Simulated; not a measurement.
# Timings for H3SO2: HF and r²SCAN

H3SO2 (SMILES O.O=[SH+]) has 6 atoms, and is taken here with a charge of +1 and with spin multiplicity 1. A run at the r²SCAN-D4/def2-SVP level (61 basis functions) took 0.71 s, on 1 thread of an Intel Xeon 6975P-C (Granite Rapids). Every run below took under ten seconds.

Neighbour distances: S–O 1.43 Å, S–H 1.42 Å, O–H 0.97 Å. No bond of normal length joins HSO and H2O, which come within 2.06 Å. Single points, run with an electronic-structure code. Each one ran with 1 thread of an Intel Xeon 6975P-C (Granite Rapids).

| Method | Basis | Energy (hartree) | HOMO–LUMO gap (eV) | Wall time | Notes |
| --- | --- | --- | --- | --- | --- |
| r²SCAN-D4 | def2-SVP (61 functions) | −549.68743 | 2.15 | 0.71 s | no search from other starts |
| HF | STO-3G (22 functions) | −542.20965 | – | 0.08 s |  |

No ratio is drawn from the two times, since the runs differ in settings.

The r²SCAN-D4/def2-SVP run was launched with `dft run input.yaml --threads 1 --pin off --max-ram 2610MiB --events-out events.jsonl --progress --plain --runs-dir runs`.

Times are wall-clock times, each measured once on a shared host, where other jobs can slow it. The times of the program are those of a development build of December 2026. Unless noted, its times include a search for a lower state from other starts. Results belong to these settings; their convergence is not shown here.
